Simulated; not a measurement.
# How long does PBE0 take for C5H6BN?

C5H6BN (SMILES BC(C#N)=CC=C) has 13 atoms, and is taken here as neutral and with spin multiplicity 3, which need not be its ground state. A run at the PBE0/def2-SVPD level (188 basis functions) needed 6.3 s, on 2 threads of an Intel Xeon 6975P-C (Granite Rapids). Every run below took under ten seconds.

Neighbour distances include: C–N 1.16 Å, C–C 1.35 to 1.44 Å, B–C 1.54 Å, C–H 1.09 to 1.10 Å. Single point, computed with an electronic-structure code. Settings: def2-SVPD (188 functions); unrestricted. PBE0 took 6.3 s on 2 threads of an Intel Xeon 6975P-C (Granite Rapids). Result: energy −273.05356 hartree.

Another geometry was used too. Neighbour distances include: C–N 1.15 Å, C–C 1.33 to 1.44 Å, B–C 1.55 Å, C–H 1.08 Å. Single point, run with an electronic-structure code. Settings: def2-SVP (128 functions); unrestricted; no search from other starts. r²SCAN-D4 took 2.5 s on 2 threads of an Intel Xeon 6975P-C (Granite Rapids). Result: energy −273.21157 hartree.

The PBE0/def2-SVPD run was launched with `dft run input.yaml --threads 2 --pin off --max-ram 5220MiB --events-out events.jsonl --progress --plain --runs-dir runs`.

Times are wall-clock times, each measured once on a shared host, where other jobs can slow it. The times of the program are those of a development build of December 2026. Unless noted, its times include a search for a lower state from other starts. Results belong to these settings; their convergence is not shown here.
